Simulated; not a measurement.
# CH5AlBrCl: results and run times by method

CH5AlBrCl has 9 atoms, and is taken here as neutral and with spin multiplicity 1. A run at the CCSD(T)/def2-TZVPP level (233 basis functions) needed 44 s, on 8 threads of an Intel Xeon Platinum 8488C (Sapphire Rapids). Every run below took under a minute.

Neighbour distances include: Al–Br 2.75 Å, Al–Cl 2.10 Å, Al–C 1.94 Å, Br–H 1.50 Å. The geometry comes from a search for a transition state. Single points, computed with an electronic-structure code. Each run used 8 threads of an Intel Xeon Platinum 8488C (Sapphire Rapids).

| Method | Basis | Energy (hartree) | Correlation energy (hartree) | HOMO–LUMO gap (eV) | Wall time | Notes |
| --- | --- | --- | --- | --- | --- | --- |
| LDA | def2-TZVPP (233 functions) | −3311.50861 | – | – | 0.80 s |  |
| PBE-D4 | def2-TZVPP (233 functions) | −3317.24308 | – | – | 1.1 s |  |
| B97M-V | def2-TZVPP (233 functions) | −3317.37582 | – | – | 3.6 s |  |
| r²SCAN-D4 | def2-TZVPP (233 functions) | −3317.91745 | – | – | 1.9 s |  |
| HF | STO-3G (46 functions) | −3278.64345 | – | – | 0.15 s |  |
| B3LYP-D4 | def2-TZVPP (233 functions) | −3318.09461 | – | – | 1.5 s |  |
| PBE0-D4 | def2-TZVPP (233 functions) | −3317.40126 | – | 7.37 | 1.8 s |  |
| ωB97M-V | def2-TZVPP (233 functions) | −3317.79340 | – | – | 3.8 s |  |
| B2PLYP | def2-TZVPP (233 functions) | −3317.33720 | – | – | 3.0 s | 20 frozen orbitals |
| MP2 | def2-QZVPP (436 functions) | −3315.89607 | −1.11067 | – | 11 s | 20 frozen orbitals |
| RPA@PBE | def2-TZVPP (233 functions) | −3315.89930 | −1.23751 | – | 2.5 s | 20 frozen orbitals |
| CCSD(T) | def2-TZVPP (233 functions) | −3315.54435 | −0.83031 | – | 44 s | 20 frozen orbitals |

With matching settings and hardware, B2PLYP/def2-TZVPP took about 2.9 times as long as PBE-D4/def2-TZVPP, RPA@PBE/def2-TZVPP about 2.3 times and CCSD(T)/def2-TZVPP about 41 times. No ratio to PBE-D4/def2-TZVPP is drawn for MP2/def2-QZVPP, since the runs differ in settings.

The CCSD(T)/def2-TZVPP run was launched with `dft run in.yaml --threads 8 --pin off --events-out ev --progress --plain --max-ram 19148MiB`.

Times are wall-clock times, each measured once on a host shared with other jobs, which makes it rough. The program was a development build of December 2026, and later builds may differ in speed. Unless noted, its times include a search for a lower state from other starts. The results hold for the settings shown, and need not be converged.
